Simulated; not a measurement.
# C2H2F6O2Si at 11 levels of theory: results, times and hardware

C2H2F6O2Si (SMILES FC(F)(F)O[SiH2]OC(F)(F)F) has 13 atoms, and is taken here as neutral and with spin multiplicity 1. A run at the CCSD(T)/def2-TZVPP level (380 basis functions) needed 22 s, on one NVIDIA H100 GPU and 4 threads of an AMD EPYC 7R13 (Zen 3).

Neighbour distances: Si–O 1.65 to 1.66 Å, C–F 1.32 to 1.34 Å, C–O 1.34 Å, Si–H 1.47 Å. Single points, computed with an electronic-structure code. Hardware for each run: one NVIDIA H100 GPU and 4 threads of an AMD EPYC 7R13 (Zen 3).

| Method | Basis | Energy (hartree) | Correlation energy (hartree) | HOMO–LUMO gap (eV) | Dipole (D) | Wall time | Notes |
| --- | --- | --- | --- | --- | --- | --- | --- |
| BLYP-D4 | def2-TZVPP (380 functions) | −1116.84407 | – | 8.04 | – | 2.1 s |  |
| revPBE-D4 | def2-TZVPP (380 functions) | −1116.60005 | – | 8.06 | – | 2.0 s |  |
| B97M-V | def2-TZVPP (380 functions) | −1116.58647 | – | 8.67 | – | 4.3 s |  |
| r²SCAN-D4 | def2-TZVPP (380 functions) | −1116.54904 | – | 8.84 | 2.14 | 2.7 s | also forces |
| BHLYP-D4 | def2-TZVPP (380 functions) | −1116.60381 | – | 12.75 | – | 2.0 s |  |
| HSE06-D4 | def2-TZVPP (380 functions) | −1115.95668 | – | 9.64 | – | 1.9 s |  |
| PBE0-D4 | def2-TZVPP (380 functions) | −1115.99722 | – | 10.42 | – | 3.3 s |  |
| B2PLYP | def2-TZVPP (380 functions) | −1116.33032 | – | – | – | 3.0 s | 15 frozen orbitals |
| MP2 | def2-QZVPP (700 functions) | −1115.33599 | −2.57692 | – | – | 4.7 s | 15 frozen orbitals |
| RPA@PBE | def2-TZVPP (380 functions) | −1116.12263 | −3.55795 | – | – | 3.5 s | 15 frozen orbitals |
| CCSD(T) | def2-TZVPP (380 functions) | −1115.17192 | −2.45827 | – | – | 22 s | 15 frozen orbitals |

No ratio to BLYP-D4/def2-TZVPP is drawn for the higher levels, because of different settings or a GPU on a shared host.

The CCSD(T)/def2-TZVPP run was launched with `dft run in.yaml --threads 4 --pin off --events-out ev --progress --plain --max-ram 63488MiB --backend cuda --devices 0, --max-vram 37GiB`.

Each time is the wall time of a single run on a shared host, where other jobs can slow it. Other jobs may have used the GPU too. The program was a development build of December 2026, and later builds may differ in speed. Unless noted, its times include a search for a lower state from other starts. The results hold for the settings shown, and need not be converged.
